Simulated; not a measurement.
# The cost of calculations on CH5F3Si2

CH5F3Si2 (SMILES C[SiH](F)[SiH](F)F) has 11 atoms, and is taken here as neutral and with spin multiplicity 1. A run at the CCSD(T)/def2-TZVPP level (278 basis functions) took 5.4 min, on 4 threads of an Arm Neoverse V2.

Neighbour distances include: Si–Si 2.36 Å, Si–F 1.60 to 1.61 Å, Si–C 1.86 Å, Si–H 1.48 to 1.49 Å. Single points, computed with an electronic-structure code. Each one ran with 4 threads of an Arm Neoverse V2.

| Method | Basis | Energy (hartree) | Correlation energy (hartree) | HOMO–LUMO gap (eV) | Dipole (D) | Wall time | Notes |
| --- | --- | --- | --- | --- | --- | --- | --- |
| BLYP-D4 | def2-TZVPP (278 functions) | −919.97311 | – | 5.39 | – | 2.1 s |  |
| revPBE-D4 | def2-TZVPP (278 functions) | −919.78431 | – | 5.39 | – | 2.2 s |  |
| B97M-V | def2-TZVPP (278 functions) | −919.75395 | – | 5.81 | – | 10 s |  |
| r²SCAN-D4 | def2-TZVPP (278 functions) | −919.81247 | – | 5.92 | 1.46 | 5.5 s | also forces |
| HSE06-D4 | def2-TZVPP (278 functions) | −919.40612 | – | 6.70 | – | 3.9 s |  |
| LC-ωPBE | def2-TZVPP (278 functions) | −919.64209 | – | 12.33 | – | 2.9 s |  |
| PBE0-D4 | def2-TZVPP (278 functions) | −919.43437 | – | 7.48 | – | 3.5 s |  |
| PBE-QIDH | def2-TZVPP (278 functions) | −919.22307 | – | – | – | 6.5 s | 14 frozen orbitals |
| MP2 | def2-QZVPP (518 functions) | −918.64971 | −1.26209 | – | – | 26 s | 14 frozen orbitals |
| RPA@PBE | def2-TZVPP (278 functions) | −919.10948 | −1.83939 | – | – | 6.5 s | 14 frozen orbitals |
| CCSD(T) | def2-TZVPP (278 functions) | −918.58443 | −1.23195 | – | – | 5.4 min | 14 frozen orbitals |

With matching settings and hardware, PBE-QIDH/def2-TZVPP took about 3.0 times as long as BLYP-D4/def2-TZVPP, RPA@PBE/def2-TZVPP about 3.0 times and CCSD(T)/def2-TZVPP about 150 times. No ratio to BLYP-D4/def2-TZVPP is drawn for r²SCAN-D4/def2-TZVPP or MP2/def2-QZVPP, since the runs differ in settings.

The CCSD(T)/def2-TZVPP run was launched with `dft run in.yaml --threads 4 --pin off --events-out ev --progress --plain --max-ram 10444MiB`.

Each time is the wall time of a single run on a shared host, where other jobs can slow it. The program was a development build of December 2026, and later builds may differ in speed. Unless noted, its times include a search for a lower state from other starts. Results belong to these settings; their convergence is not shown here.
